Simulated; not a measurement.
# What r²SCAN and CCSD(T) cost for C5H10ClF

C5H10ClF (SMILES CCC(F)(Cl)CC) has 17 atoms, and is taken here as neutral and with spin multiplicity 1. A run at the CCSD(T)/def2-SVP level (152 basis functions) finished in 37 s, on 4 threads of an Arm Neoverse V2.

Neighbour distances: C–Cl 1.83 Å, C–F 1.37 Å, C–C 1.52 to 1.53 Å, C–H 1.10 Å. Single points, run with an electronic-structure code. Hardware for each run: 4 threads of an Arm Neoverse V2.

| Method | Basis | Energy (hartree) | Correlation energy (hartree) | Wall time | Notes |
| --- | --- | --- | --- | --- | --- |
| MP2 | def2-TZVPP (368 functions) | −755.55158 | −1.31356 | 9.3 s | 11 frozen orbitals |
| CCSD(T) | def2-SVP (152 functions) | −754.88915 | −1.14482 | 37 s | 11 frozen orbitals |

No ratio is drawn from the two times, since the runs differ in settings.

Another geometry was used too. Neighbour distances: C–Cl 1.80 Å, C–F 1.37 Å, C–C 1.52 to 1.53 Å, C–H 1.09 Å. Single point, run with an electronic-structure code. Settings: def2-SVP (152 functions); no search from other starts. r²SCAN-D4 took 1.9 s on 4 threads of an Arm Neoverse V2. Result: energy −756.05321 hartree.

The CCSD(T)/def2-SVP run was launched with `dft run input.yaml --threads 4 --pin off --max-ram 7830MiB --events-out events.jsonl --progress --plain --runs-dir runs`.

Each time is the wall time of a single run on a shared host, where other jobs can slow it. The program was a development build of December 2026, and later builds may differ in speed. Unless noted, its times include a search for a lower state from other starts. The results hold for the settings shown, and need not be converged.
